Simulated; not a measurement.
# How long does CCSD(T) take for C4H8Cl?

C4H8Cl (SMILES C[C](C)CCl) has 13 atoms, and is taken here as neutral and with spin multiplicity 2. A run at the CCSD(T)/def2-SVP level (114 basis functions) needed 88 s, on 2 threads of an Intel Xeon at 2.5 GHz (Skylake/Cascade Lake). Every run below took under five minutes.

Neighbour distances: C–Cl 1.88 Å, C–C 1.47 to 1.49 Å, C–H 1.10 to 1.11 Å. Single points, computed with an electronic-structure code. Settings: unrestricted. Each run used 2 threads of an Intel Xeon at 2.5 GHz (Skylake/Cascade Lake).

| Method | Basis | Energy (hartree) | Correlation energy (hartree) | Dipole (D) | Wall time | Notes |
| --- | --- | --- | --- | --- | --- | --- |
| PBE0 | def2-SVPD (171 functions) | −616.81107 | – | 2.43 | 14 s | also forces |
| MP2 | def2-TZVPP (278 functions) | −616.52468 | −0.85896 | – | 31 s | 9 frozen orbitals |
| CCSD(T) | def2-SVP (114 functions) | −616.10770 | −0.77013 | – | 88 s | 9 frozen orbitals |

No ratio to PBE0/def2-SVPD is drawn for MP2/def2-TZVPP or CCSD(T)/def2-SVP, since the runs differ in settings.

Another geometry was used too. Neighbour distances: C–Cl 1.95 Å, C–C 1.43 to 1.49 Å, C–H 1.08 to 1.09 Å. Single point, run with an electronic-structure code. Settings: def2-SVP (114 functions); unrestricted; no search from other starts. r²SCAN-D4 took 5.7 s on 2 threads of an Intel Xeon at 2.5 GHz (Skylake/Cascade Lake). Result: energy −617.00974 hartree.

The CCSD(T)/def2-SVP run was launched with `dft run input.yaml --threads 2 --pin off --max-ram 4350MiB --events-out events.jsonl --progress --plain --runs-dir runs`.

Times are wall-clock times, each measured once on a shared host, where other jobs can slow it. The times of the program are those of a development build of December 2026. Unless noted, its times include a search for a lower state from other starts. The results hold for the settings shown, and need not be converged.
